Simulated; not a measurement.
# Cd7Te7 at 2 levels of theory: results, times and hardware

The system is a slab of composition Cd7Te7. A run at the r²SCAN level (14 atoms, 4×6×1 k mesh) took 4.0 min, on 4 threads of an Intel Xeon at 2.3 GHz. Every run below took under five minutes.

Cell: 14 atoms, edges of 6.491, 4.590 and 30.201 Å, angles of 90°. Single points with forces, computed with an electronic-structure code. Settings: no spin polarisation. Each one ran with 4 threads of an Intel Xeon at 2.3 GHz.

| Method | Basis | k mesh | Gap (eV) | Largest force (eV/Å) | Wall time |
| --- | --- | --- | --- | --- | --- |
| PBEsol | PAW (an earlier set), 420 eV | 2×4×1 | 1.13 | 0.024 | 28 s |
| r²SCAN | PAW (an earlier set), 500 eV | 4×6×1 | 1.65 | 0.179 | 4.0 min |

No cost ratio is given, since the runs differ in settings.

The r²SCAN run was launched with `dft run input.yaml --threads 4 --pin off --max-ram 7168MiB --backend cpu --events-out ev --progress --plain --runs-dir out`.

Times are wall-clock times, each measured once on a shared host, where other jobs can slow it. The program was a development build of December 2026, and later builds may differ in speed. Gaps lie between the cell's highest filled and lowest empty level on the k mesh. Results belong to these settings; their convergence is not shown here.
